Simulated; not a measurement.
The cost of calculations on OsO2

OsO2 has 3 atoms, and is taken here with a charge of −1 and with spin multiplicity 2. A run at the CCSD(T)/def2-TZVPPD level (139 basis functions) took 21 s, on 4 threads of an Arm Neoverse V2, building on an earlier run. Every run below took under a minute.

Neighbour distances: Os–O 1.72 Å. Single points, computed with an electronic-structure code. Settings: unrestricted; core potential; started from an earlier run. Each one ran with 4 threads of an Arm Neoverse V2.

Method     Basis                        Energy (hartree)  Correlation energy (hartree)  Wall time  Notes
PBE-D4     def2-TZVPD (123 functions)   −241.18791        –                             3.0 s      no search from other starts
r²SCAN-D4  def2-TZVPD (123 functions)   −241.25045        –                             7.0 s      no search from other starts
HF         def2-TZVPD (123 functions)   −239.64712        –                             1.4 s      no search from other starts
B3LYP-D4   def2-TZVPD (123 functions)   −241.30623        –                             3.9 s      no search from other starts
HSE06-D4   def2-TZVPD (123 functions)   −241.08613        –                             4.1 s      no search from other starts
PBE0-D4    def2-TZVPD (123 functions)   −241.09281        –                             6.0 s
PBE-QIDH   def2-TZVPD (123 functions)   −240.91688        –                             4.4 s      2 frozen orbitals; no search from other starts
MP2        def2-TZVPD (123 functions)   −240.62089        −0.97376                      1.3 s      2 frozen orbitals; no search from other starts
RPA@PBE    def2-TZVPD (123 functions)   −240.91672        −1.33855                      3.0 s      2 frozen orbitals; no search from other starts
CCSD(T)    def2-TZVPPD (139 functions)  −240.72924        −1.07571                      21 s       2 frozen orbitals; no search from other starts

No ratio to PBE-D4/def2-TZVPD is drawn for the higher levels, because of different settings or a start from an earlier run. The highest filled level lies above zero in at least one run, where the extra charge is then held only by the finite basis.

The CCSD(T)/def2-TZVPPD run was launched with:
    dft run in.yaml --threads 4 --pin off --events-out ev --progress --plain --max-ram 3916MiB

Each time is the wall time of a single run on a host shared with other jobs, which makes it rough. The program was a development build of December 2026, and later builds may differ in speed. Unless noted, its times include a search for a lower state from other starts. The results hold for the settings shown, and need not be converged.
